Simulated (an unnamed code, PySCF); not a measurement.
# How long does PBE0 take for CH3ClSi?

CH3ClSi has 6 atoms, and is taken here with a charge of +1 and with spin multiplicity 2. A run at the PBE0/def2-TZVPD level (153 basis functions) finished in 13 s in the unnamed code, on 1 thread of an Arm Neoverse N1.

Neighbour distances: Si–Cl 2.11 Å, Si–C 1.90 Å, C–H 1.10 Å. Single point, computed with the unnamed code. Settings: def2-TZVPD (153 functions); unrestricted. PBE0 took 13 s on 1 thread of an Arm Neoverse N1. Result: energy −789.00139 hartree.

Another geometry was used too. Neighbour distances: Si–Cl 2.09 Å, Si–C 1.89 Å, C–H 1.09 to 1.10 Å. Single point, run with PySCF 2.14.0. Settings: ANO-RCC-VTZP (140 functions); unrestricted; sfX2C. HF result: energy −789.84433 hartree.

The PBE0/def2-TZVPD run was launched with `dft run input.yaml --threads 1 --pin off --max-ram 2610MiB --events-out events.jsonl --progress --plain --runs-dir runs`.

Times are wall-clock times, each measured once on a shared host, where other jobs can slow it. The unnamed code was a development build of December 2026, and later builds may differ in speed. Unless noted, its times include a search for a lower state from other starts. The results hold for the settings shown, and need not be converged.
